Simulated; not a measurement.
# The cost of calculations on Ta6SiC2

The system is a crystal of composition Ta6SiC2. A relaxation of cell and atoms at the r²SCAN level (9 atoms, 8×6×6 k mesh) needed 99 s, on 2 threads of a virtual AMD Turin (Zen 5). Every run below took under five minutes.

Starting cell: 9 atoms, space group P-31m, edges of 5.105, 5.522 and 5.522 Å, angles of 120°, 90° and 90°, 14.98 Å³ per atom. Relaxation of cell and atoms, run with an electronic-structure code. Settings: plane waves to 500 eV with PAW; an 8×6×6 k mesh; no spin polarisation. r²SCAN took 99 s on 2 threads of a virtual AMD Turin (Zen 5). Result: relaxed volume 15.16 Å³/atom, no gap.

Starting cell: 9 atoms, space group P-31m, edges of 5.111, 5.473 and 5.473 Å, angles of 120°, 90° and 90°, 14.73 Å³ per atom. Relaxation of cell and atoms, run with an electronic-structure code. Settings: plane waves to 420 eV with PAW; an 8×6×6 k mesh; no spin polarisation. PBEsol took 31 s on 2 threads of an Intel Xeon 6975P-C (Granite Rapids). Result: relaxed volume 14.94 Å³/atom, no gap.

The r²SCAN run was launched with `dft run input.yaml --threads 2 --pin off --max-ram 5120MiB --backend cpu --events-out ev --progress --plain --runs-dir out`.

Each time is the wall time of a single run on a shared host, where other jobs can slow it. The times of the program are those of a development build of December 2026. The results hold for the settings shown, and need not be converged.
